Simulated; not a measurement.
# GeNH8 at 11 levels of theory: results, times and hardware

GeNH8 (SMILES [GeH4].[NH4+]) has 10 atoms, and is taken here with a charge of +1 and with spin multiplicity 1. A run at the CCSD(T)/def2-TZVPPD level (227 basis functions) took 36 s, on 4 threads of an Intel Xeon Platinum 8488C (Sapphire Rapids).

Neighbour distances: Ge–H 1.53 to 1.57 Å, N–H 1.02 to 1.05 Å. No bond of normal length joins NH4 and GeH4, which come within 1.54 Å. Single points, computed with an electronic-structure code. Hardware for each run: 4 threads of an Intel Xeon Platinum 8488C (Sapphire Rapids).

| Method | Basis | Energy (hartree) | Correlation energy (hartree) | Wall time | Notes |
| --- | --- | --- | --- | --- | --- |
| BLYP-D4 | def2-TZVPPD (227 functions) | −2136.34766 | – | 1.1 s |  |
| PBE-D4 | def2-TZVPPD (227 functions) | −2135.92319 | – | 0.95 s |  |
| B97M-V | def2-TZVPPD (227 functions) | −2135.92708 | – | 3.0 s |  |
| r²SCAN-D4 | def2-TZVPPD (227 functions) | −2136.27581 | – | 1.6 s |  |
| HF | STO-3G (31 functions) | −2109.94904 | – | 0.10 s |  |
| B3LYP-D4 | def2-TZVPPD (227 functions) | −2136.38559 | – | 1.4 s |  |
| HSE06-D4 | def2-TZVPPD (227 functions) | −2135.98643 | – | 1.5 s |  |
| ωB97M-V | def2-TZVPPD (227 functions) | −2136.14916 | – | 3.5 s |  |
| B2PLYP | def2-TZVPPD (227 functions) | −2135.89899 | – | 2.5 s | 10 frozen orbitals |
| MP2 | def2-QZVPPD (422 functions) | −2135.08815 | −0.79202 | 8.5 s | 10 frozen orbitals |
| CCSD(T) | def2-TZVPPD (227 functions) | −2134.81678 | −0.56538 | 36 s | 10 frozen orbitals |

With matching settings and hardware, ωB97M-V/def2-TZVPPD took about 3.2 times as long as BLYP-D4/def2-TZVPPD, B2PLYP/def2-TZVPPD about 2.3 times and CCSD(T)/def2-TZVPPD about 32 times. No ratio to BLYP-D4/def2-TZVPPD is drawn for MP2/def2-QZVPPD, since the runs differ in settings.

The CCSD(T)/def2-TZVPPD run was launched with `dft run in.yaml --threads 4 --pin off --events-out ev --progress --plain --max-ram 9574MiB`.

Times are wall-clock times, each measured once on a shared host, where other jobs can slow it. The times of the program are those of a development build of December 2026. Unless noted, its times include a search for a lower state from other starts. The results hold for the settings shown, and need not be converged.
